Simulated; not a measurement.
Timings for AlPH4S: HF and r²SCAN

AlPH4S (SMILES [AlH2][PH]S) has 7 atoms, and is taken here as neutral and with spin multiplicity 1. A run at the r²SCAN-D4/def2-SVP level (74 basis functions) finished in 3.3 s, on 1 thread of an Intel Xeon at 2.5 GHz (Skylake/Cascade Lake). Every run below took under ten seconds.

Neighbour distances include: P–S 2.13 Å, Al–P 2.34 Å, S–H 1.33 Å, P–H 1.40 Å. Single points, computed with an electronic-structure code. Each one ran with 1 thread of an Intel Xeon at 2.5 GHz (Skylake/Cascade Lake).

Method     Basis                    Energy (hartree)  Wall time  Notes
r²SCAN-D4  def2-SVP (74 functions)  −983.97739        3.3 s      no search from other starts
HF         STO-3G (31 functions)    −971.41340        0.43 s

No ratio is drawn from the two times, since the runs differ in settings.

The r²SCAN-D4/def2-SVP run was launched with:
    dft run input.yaml --threads 1 --pin off --max-ram 2610MiB --events-out events.jsonl --progress --plain --runs-dir runs

Times are wall-clock times, each measured once on a shared host, where other jobs can slow it. The program was a development build of December 2026, and later builds may differ in speed. Unless noted, its times include a search for a lower state from other starts. The results hold for the settings shown, and need not be converged.
